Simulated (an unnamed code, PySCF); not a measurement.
# What r²SCAN and CCSD(T) cost for CH12OSi4

CH12OSi4 (SMILES [SiH3]C[SiH]([SiH3])O[SiH3]) has 18 atoms, and is taken here as neutral and with spin multiplicity 1. A run at the CCSD(T)/def2-SVP level (160 basis functions) needed 30 s in the unnamed code, on 4 threads of an Arm Neoverse V2.

Neighbour distances include: Si–Si 2.35 Å, Si–O 1.66 to 1.67 Å, Si–C 1.88 to 1.89 Å, Si–H 1.49 to 1.50 Å. Single points, run with the unnamed code. Hardware for each run: 4 threads of an Arm Neoverse V2.
- MP2 (def2-TZVPP, 398 functions; 22 frozen orbitals): 13 s; energy −1276.55608 hartree, correlation energy −0.91661 hartree
- CCSD(T) (def2-SVP, 160 functions; 22 frozen orbitals): 30 s; energy −1275.92743 hartree, correlation energy −0.84659 hartree

No cost ratio is given, since the runs differ in settings.

Another geometry was used too. Neighbour distances include: Si–Si 2.31 Å, Si–O 1.62 to 1.63 Å, Si–C 1.90 to 1.91 Å, Si–H 1.46 to 1.47 Å. NMR calculation with field gradients, run with PySCF 2.14.0 (with in-house routines). Settings: pcSseg-1 (190 functions); density fitting; PBE0. Result: mean C shielding 189.3 ppm, mean H shielding 28.10 ppm, HOMO–LUMO gap 7.54 eV.

Another geometry was used too. Neighbour distances include: Si–Si 2.31 Å, Si–O 1.61 to 1.63 Å, Si–C 1.90 to 1.91 Å, Si–H 1.46 to 1.47 Å. Single point, computed with the unnamed code. Settings: def2-SVP (160 functions); no search from other starts. r²SCAN-D4 took 2.6 s on 4 threads of an Arm Neoverse V2. Result: energy −1277.95795 hartree.

The CCSD(T)/def2-SVP run was launched with `dft run input.yaml --threads 4 --pin off --max-ram 7830MiB --events-out events.jsonl --progress --plain --runs-dir runs`.

Each time is the wall time of a single run on a shared host, where other jobs can slow it. The unnamed code was a development build of December 2026, and later builds may differ in speed. Unless noted, its times include a search for a lower state from other starts. Results belong to these settings; their convergence is not shown here.
